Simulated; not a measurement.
# The cost of calculations on C11H20AlN

C11H20AlN has 33 atoms, and is taken here as neutral and with spin multiplicity 3, which need not be its ground state. A run at the PBE0-D4/def2-SVP level (286 basis functions) took 68 s, on 4 threads of an Arm Neoverse V2. Every run below took under five minutes.

Neighbour distances include: Al–N 2.07 Å, Al–C 2.01 Å, C–N 1.35 Å, C–C 1.40 to 1.54 Å. Single points, run with an electronic-structure code. Settings: def2-SVP (286 functions); unrestricted; no search from other starts. Each run used 4 threads of an Arm Neoverse V2.

| Method | Energy (hartree) | Wall time | Notes |
| --- | --- | --- | --- |
| PBE-D4 | −727.10279 | 14 s | started from an earlier run |
| r²SCAN-D4 | −727.55156 | 27 s | started from an earlier run |
| PBE0-D4 | −727.18716 | 68 s |  |

No ratio to PBE-D4 is drawn for r²SCAN-D4 or PBE0-D4, because of different settings or a start from an earlier run.

The PBE0-D4 run was launched with `dft run in.yaml --threads 4 --pin off --events-out ev --progress --plain --max-ram 6963MiB`.

Each time is the wall time of a single run on a shared host, where other jobs can slow it. The times of the program are those of a development build of December 2026. The results hold for the settings shown, and need not be converged.
